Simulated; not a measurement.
# Timings for C4H8N2Si: HF and r²SCAN

C4H8N2Si (SMILES Cc1cc([SiH3])n[nH]1) has 15 atoms, and is taken here as neutral and with spin multiplicity 1. A run at the r²SCAN-D4/def2-SVP level (142 basis functions) finished in 1.6 s, on 2 threads of an Intel Xeon 6975P-C (Granite Rapids). Every run below took under ten seconds.

Neighbour distances include: Si–C 1.87 Å, N–N 1.33 Å, C–N 1.33 to 1.35 Å, C–C 1.37 to 1.49 Å. Single points, computed with an electronic-structure code. Each run used 2 threads of an Intel Xeon 6975P-C (Granite Rapids).
- r²SCAN-D4 (def2-SVP, 142 functions; no search from other starts): 1.6 s; energy −555.75069 hartree, HOMO–LUMO gap 5.53 eV
- HF (STO-3G, 47 functions): 0.24 s; energy −547.34810 hartree

No cost ratio is given, since the runs differ in settings.

The r²SCAN-D4/def2-SVP run was launched with `dft run input.yaml --threads 2 --pin off --max-ram 5220MiB --events-out events.jsonl --progress --plain --runs-dir runs`.

Times are wall-clock times, each measured once on a host shared with other jobs, which makes it rough. The program was a development build of December 2026, and later builds may differ in speed. Unless noted, its times include a search for a lower state from other starts. The results hold for the settings shown, and need not be converged.
